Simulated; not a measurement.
CH7ClO3Si2 at 8 levels of theory: results, times and hardware

CH7ClO3Si2 (SMILES CO[SiH](O)[SiH](O)Cl) has 14 atoms, and is taken here as neutral and with spin multiplicity 1. A run at the CCSD(T)/def2-TZVPP level (348 basis functions) took 14 s, on one NVIDIA H100 GPU and 2 threads of an AMD EPYC 7R13 (Zen 3).

Neighbour distances include: Si–Cl 2.08 Å, Si–Si 2.35 Å, Si–O 1.64 Å, C–O 1.41 Å. Single points, run with an electronic-structure code. Each one ran with one NVIDIA H100 GPU and 2 threads of an AMD EPYC 7R13 (Zen 3).

Method     Basis                       Energy (hartree)  Correlation energy (hartree)  HOMO–LUMO gap (eV)  Dipole (D)  Wall time  Notes
PBE-D4     def2-TZVPP (348 functions)  −1306.74175       –                             4.86                2.68        7.5 s      also forces
r²SCAN-D4  def2-TZVPP (348 functions)  −1307.30425       –                             5.44                2.77        4.6 s      also forces
PBE0-D4    def2-TZVPP (348 functions)  −1306.84179       –                             7.00                –           4.6 s
ωB97M-V    def2-TZVPP (348 functions)  −1307.36498       –                             10.80               2.83        7.0 s      also forces
ωB97X-V    def2-TZVPP (348 functions)  −1307.27015       –                             11.31               –           6.5 s
B2PLYP     def2-TZVPP (348 functions)  −1306.96634       –                             –                   –           5.5 s      19 frozen orbitals
MP2        def2-QZVPP (648 functions)  −1305.71645       −1.42217                      –                   –           10 s       19 frozen orbitals
CCSD(T)    def2-TZVPP (348 functions)  −1305.66869       −1.41882                      –                   –           14 s       19 frozen orbitals

No ratio to PBE-D4/def2-TZVPP is drawn for the higher levels, because of different settings or a GPU on a shared host.

The CCSD(T)/def2-TZVPP run was launched with:
    dft run in.yaml --threads 2 --pin off --events-out ev --progress --plain --max-ram 32768MiB --backend cuda --devices 0, --max-vram 18GiB

Each time is the wall time of a single run on a host shared with other jobs, which makes it rough. Other jobs may have used the GPU too. The program was a development build of December 2026, and later builds may differ in speed. Unless noted, its times include a search for a lower state from other starts. The results hold for the settings shown, and need not be converged.
